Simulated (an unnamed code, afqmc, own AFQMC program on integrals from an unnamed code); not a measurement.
WSiH2 at 13 levels of theory: results, times and hardware

WSiH2 has 4 atoms, and is taken here as neutral and with spin multiplicity 5, which need not be its ground state. A run at the CCSDT(Q)/def2-SVP level (60 basis functions) took 1.8 min in the unnamed code, on 1 thread of an Arm Neoverse V2.

Neighbour distances: W–Si 2.32 Å, Si–H 1.49 Å. Single points, computed with the unnamed code. Settings: core potential.

Method            Basis                       Energy (hartree)  Correlation energy (hartree)  Wall time  Hardware                                            Notes
PBE               def2-SVP (60 functions)     −357.41701        –                             11 s       1 thread, Arm Neoverse V2                           unrestricted
r²SCAN            def2-SVP (60 functions)     −357.54777        –                             5.5 s      1 thread, Arm Neoverse V2                           unrestricted
HF                def2-SVP (60 functions)     −356.31060        –                             3.2 s      1 thread, Arm Neoverse V2                           unrestricted
B3LYP             def2-SVP (60 functions)     −357.56958        –                             3.0 s      1 thread, Arm Neoverse V2                           unrestricted
PBE0              def2-SVP (60 functions)     −357.39993        –                             3.0 s      1 thread, Arm Neoverse V2                           unrestricted
ωB97M-V           def2-SVP (60 functions)     −357.39589        –                             17 s       1 thread, Arm Neoverse V2                           unrestricted
B2PLYP            def2-SVP (60 functions)     −357.18180        –                             12 s       1 thread, Arm Neoverse V2                           9 frozen orbitals; unrestricted
RPA@PBE           def2-SVP (60 functions)     −356.64565        −0.38410                      15 s       1 thread, Arm Neoverse V2                           9 frozen orbitals; unrestricted
SC-NEVPT2(12,11)  def2-SVP (60 functions)     −356.47468        –                             42 s       1 thread, Arm Neoverse V2                           frozen core; restricted open-shell
BCCD              def2-SVP (60 functions)     −356.51441        −0.20381                      13 s       1 thread, Arm Neoverse V2                           9 frozen orbitals; unrestricted
CCSD(T)           def2-SVP (60 functions)     −356.52368        −0.21308                      13 s       1 thread, Arm Neoverse V2                           9 frozen orbitals; unrestricted
CCSD(T)           def2-TZVPP (126 functions)  −356.68845        −0.31459                      35 s       1 × NVIDIA H100 + 2 threads, AMD EPYC 7R13 (Zen 3)  9 frozen orbitals; restricted open-shell; also forces
CCSDT(Q)          def2-SVP (60 functions)     −356.52712        −0.21652                      1.8 min    1 thread, Arm Neoverse V2                           9 frozen orbitals; unrestricted

No ratio to PBE/def2-SVP is drawn for the higher levels, because of different hardware or settings or searches for a lower state. ⟨S²⟩ of the unrestricted determinant reaches 6.84, against 6.00 for a pure spin state. CCSDT(Q)/def2-SVP lies 3.44 millihartree below CCSD(T)/def2-SVP. The T1 diagnostic reaches 0.078, so coupled cluster is less dependable here than usual.

Another geometry was used too. Neighbour distances: W–Si 2.52 Å, Si–H 1.49 Å. Single point, computed with afqmc (an in-house AFQMC program). Settings: def2-SVP (60 functions); unrestricted; 12 correlated electrons; integrals made beforehand. AFQMC/HF (phaseless, with the HF trial state; statistical error 0.73 millihartree) result: energy −356.52741 hartree.

A busy host probably lengthened the run of AFQMC/HF.

The CCSDT(Q)/def2-SVP run was launched with:
    dft run in.yaml --threads 1 --pin off --events-out ev --progress --plain --max-ram 2393MiB

Times are wall-clock times, each measured once on a host shared with other jobs, which makes it rough. Other jobs may have used the GPU too. The times of the unnamed code are those of a development build of December 2026. Unless noted, its times include a search for a lower state from other starts. Results belong to these settings; their convergence is not shown here.
